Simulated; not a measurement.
# C4H2: results and run times by method

C4H2 (SMILES [CH-]=C1[C]=C1) has 6 atoms, and is taken here with a charge of −1 and with spin multiplicity 2. A run at the r²SCAN-D4/def2-SVPD level (96 basis functions) took 2.2 s, on 2 threads of an Arm Neoverse V2. Every run below took under ten seconds.

Neighbour distances: C–C 1.27 to 1.59 Å, C–H 1.09 Å. Single points, run with an electronic-structure code. Settings: unrestricted. Hardware for each run: 2 threads of an Arm Neoverse V2.

| Method | Basis | Energy (hartree) | Wall time | Notes |
| --- | --- | --- | --- | --- |
| r²SCAN-D4 | def2-SVPD (96 functions) | −153.22243 | 2.2 s | no search from other starts |
| HF | STO-3G (22 functions) | −150.35970 | 0.12 s |  |

No ratio is drawn from the two times, since the runs differ in settings. ⟨S²⟩ of the unrestricted determinant reaches 0.93, against 0.75 for a pure spin state.

The r²SCAN-D4/def2-SVPD run was launched with `dft run input.yaml --threads 2 --pin off --max-ram 4350MiB --events-out events.jsonl --progress --plain --runs-dir runs`.

Each time is the wall time of a single run on a host shared with other jobs, which makes it rough. The times of the program are those of a development build of December 2026. Unless noted, its times include a search for a lower state from other starts. The results hold for the settings shown, and need not be converged.
